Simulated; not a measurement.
# Timings for KPb: PBE and r²SCAN

The system is a crystal of composition KPb. A relaxation of cell and atoms at the r²SCAN level (2 atoms, 10×10×10 k mesh) finished in 39 s, on 1 thread of an Arm Neoverse V1. Every run below took under a minute.

Starting cell: 2 atoms, space group Pm-3m, edges of 4.188 Å, angles of 90°, 36.72 Å³ per atom. Relaxation of cell and atoms, computed with an electronic-structure code. Settings: plane waves to 500 eV with PAW; a 10×10×10 k mesh; no spin polarisation. r²SCAN took 39 s on 1 thread of an Arm Neoverse V1. Result: relaxed volume 36.24 Å³/atom, no gap.

Starting cell: 2 atoms, space group Pm-3m, edges of 4.201 Å, angles of 90°, 37.07 Å³ per atom. Relaxation of cell and atoms, computed with an electronic-structure code. Further output: fields on a grid. Settings: plane waves to 420 eV with PAW; an 8×8×8 k mesh; no spin polarisation. PBE took 4.7 s on 2 threads of an Arm Neoverse V2. Result: relaxed volume 38.01 Å³/atom, no gap.

The r²SCAN run was launched with `dft run input.yaml --threads 1 --pin off --max-ram 2560MiB --backend cpu --events-out ev --progress --plain --runs-dir out`.

Each time is the wall time of a single run on a host shared with other jobs, which makes it rough. The program was a development build of December 2026, and later builds may differ in speed. Results belong to these settings; their convergence is not shown here.
